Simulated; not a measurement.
# What PBE and PBE0 cost for CH5BiS

CH5BiS has 8 atoms, and is taken here as neutral and with spin multiplicity 3, which need not be its ground state. A run at the PBE0-D4/def2-TZVP level (148 basis functions) needed 3.5 s, on 4 threads of an Arm Neoverse V2. Every run below took under ten seconds.

Neighbour distances: Bi–S 2.53 Å, C–S 1.82 Å, Bi–H 1.79 to 1.80 Å, C–H 1.09 Å. Single points, computed with an electronic-structure code. Settings: def2-TZVP (148 functions); unrestricted; no search from other starts; core potential. Each one ran with 4 threads of an Arm Neoverse V2.
- PBE-D4 (started from an earlier run): 2.2 s; energy −653.63741 hartree
- r²SCAN-D4 (started from an earlier run): 6.0 s; energy −653.88096 hartree
- PBE0-D4: 3.5 s; energy −653.64839 hartree

No ratio to PBE-D4 is drawn for r²SCAN-D4 or PBE0-D4, because of different settings or a start from an earlier run.

The PBE0-D4 run was launched with `dft run in.yaml --threads 4 --pin off --events-out ev --progress --plain --max-ram 3916MiB`.

Times are wall-clock times, each measured once on a shared host, where other jobs can slow it. The program was a development build of December 2026, and later builds may differ in speed. The results hold for the settings shown, and need not be converged.
